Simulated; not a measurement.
# Timings for BSiH4Cl: PBE, CCSD(T) and more

BSiH4Cl has 7 atoms, and is taken here as neutral and with spin multiplicity 1. A run at the CCSD(T)/def2-TZVPP level (171 basis functions) finished in 11 s, on 2 threads of an Intel Xeon Platinum 8375C (Ice Lake). Every run below took under a minute.

Neighbour distances: B–Cl 1.72 Å, Si–H 1.48 to 1.49 Å. No bond of normal length joins SiH4 and BCl, which come within 3.14 Å. Single points, run with an electronic-structure code. Settings: def2-TZVPP (171 functions). Hardware for each run: 2 threads of an Intel Xeon Platinum 8375C (Ice Lake).

| Method | Energy (hartree) | Correlation energy (hartree) | HOMO–LUMO gap (eV) | Wall time | Notes |
| --- | --- | --- | --- | --- | --- |
| PBE-D4 | −776.49804 | – | – | 1.0 s |  |
| r²SCAN-D4 | −776.80622 | – | – | 1.7 s |  |
| B3LYP-D4 | −776.94375 | – | – | 1.4 s |  |
| PBE0-D4 | −776.57187 | – | 5.53 | 1.4 s |  |
| ωB97M-V | −776.82286 | – | – | 3.7 s |  |
| CCSD(T) | −775.88879 | −0.48358 | – | 11 s | 11 frozen orbitals |

At the same numerical settings on the same kind of machine, r²SCAN-D4 took about 1.7 times as long as PBE-D4, ωB97M-V about 3.7 times and CCSD(T) about 11 times.

The CCSD(T) run was launched with `dft run in.yaml --threads 2 --pin off --events-out ev --progress --plain --max-ram 4352MiB`.

Each time is the wall time of a single run on a host shared with other jobs, which makes it rough. The program was a development build of December 2026, and later builds may differ in speed. Unless noted, its times include a search for a lower state from other starts. Results belong to these settings; their convergence is not shown here.
